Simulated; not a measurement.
# CH3CuOSi: results and run times by method

CH3CuOSi has 7 atoms, and is taken here with a charge of −1 and with spin multiplicity 2. A run at the PBE0-D4/def2-TZVPD level (195 basis functions) needed 13 s, on 4 threads of an Arm Neoverse V1, building on an earlier run. Every run below took under a minute.

Neighbour distances: Cu–Si 2.32 Å, Cu–C 1.89 Å, C–O 1.13 Å, Si–H 1.50 Å. Single points, computed with an electronic-structure code. Settings: def2-TZVPD (195 functions); unrestricted; no search from other starts; started from an earlier run. Each one ran with 4 threads of an Arm Neoverse V1.
- PBE-D4: 14 s; energy −2044.73057 hartree
- r²SCAN-D4: 20 s; energy −2045.14615 hartree
- PBE0-D4: 13 s; energy −2044.74161 hartree

No ratio to PBE-D4 is drawn for r²SCAN-D4 or PBE0-D4, because of a start from an earlier run. The highest filled level lies above zero in at least one run, where the extra charge is then held only by the finite basis.

The PBE0-D4 run was launched with `dft run in.yaml --threads 4 --pin off --events-out ev --progress --plain --max-ram 3916MiB`.

Each time is the wall time of a single run on a host shared with other jobs, which makes it rough. The times of the program are those of a development build of December 2026. The results hold for the settings shown, and need not be converged.
